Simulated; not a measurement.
What SVWN5 and B97 cost for CH6FGeNO

CH6FGeNO has 11 atoms, and is taken here with a charge of +1 and with spin multiplicity 2. A run at the B97/def2-mTZVPP level (157 basis functions) took 19 s, on 4 threads of an Arm Neoverse V2. Every run below took under five minutes.

Neighbour distances include: Ge–O 1.78 Å, Ge–N 1.82 Å, Ge–C 1.98 Å, C–F 1.39 Å. Single points, computed with an electronic-structure code. Each run used 4 threads of an Arm Neoverse V2.

Method      Basis                        Energy (hartree)  Wall time  Notes
SVWN5       aug-cc-pVTZ (381 functions)  −2343.22109       70 s       unrestricted; also forces
B97         def2-mTZVPP (157 functions)  −2348.12539       19 s       restricted open-shell; no search from other starts
r²SCAN0-D4  def2-SVP (118 functions)     −2347.53643       10 s       unrestricted; also forces

No ratio to SVWN5/aug-cc-pVTZ is drawn for B97/def2-mTZVPP or r²SCAN0-D4/def2-SVP, since the runs differ in settings.

The B97/def2-mTZVPP run was launched with:
    dft run in.yaml --threads 4 --pin off --events-out ev --progress --plain --max-ram 10444MiB

Times are wall-clock times, each measured once on a shared host, where other jobs can slow it. The times of the program are those of a development build of December 2026. Unless noted, its times include a search for a lower state from other starts. The results hold for the settings shown, and need not be converged.
